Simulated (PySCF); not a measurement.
PtH6O3 at 4 levels of theory: results, times and hardware

PtH6O3 has 10 atoms, and is taken here as neutral and with spin multiplicity 1. A run at the B3LYP level (104 basis functions) took 4.6 s in PySCF, on 2 threads of an Arm Neoverse V2, building on an earlier run. Every run below took under ten seconds.

Neighbour distances: Pt–O 2.40 Å, O–H 0.97 Å. Single points with forces, computed with PySCF 2.14.0. Settings: Pt def2-SVP with ECP60, O def2-SVP, H def2-SVP (104 functions); density fitting; started from an earlier run. Each run used 2 threads of an Arm Neoverse V2.

Method  Energy (hartree)  HOMO–LUMO gap (eV)  Wall time
BP86    −348.53705        1.03                4.8 s
PBE     −348.18526        1.00                4.8 s
M06-L   −348.42479        1.30                7.5 s
B3LYP   −348.42882        2.79                4.6 s

No ratio to PBE is drawn for M06-L or B3LYP, because of a start from an earlier run.

The B3LYP run was launched with:
    OMP_NUM_THREADS=2 python run.py

Each time is the wall time of a single run on a host shared with other jobs, which makes it rough. The results hold for the settings shown, and need not be converged.
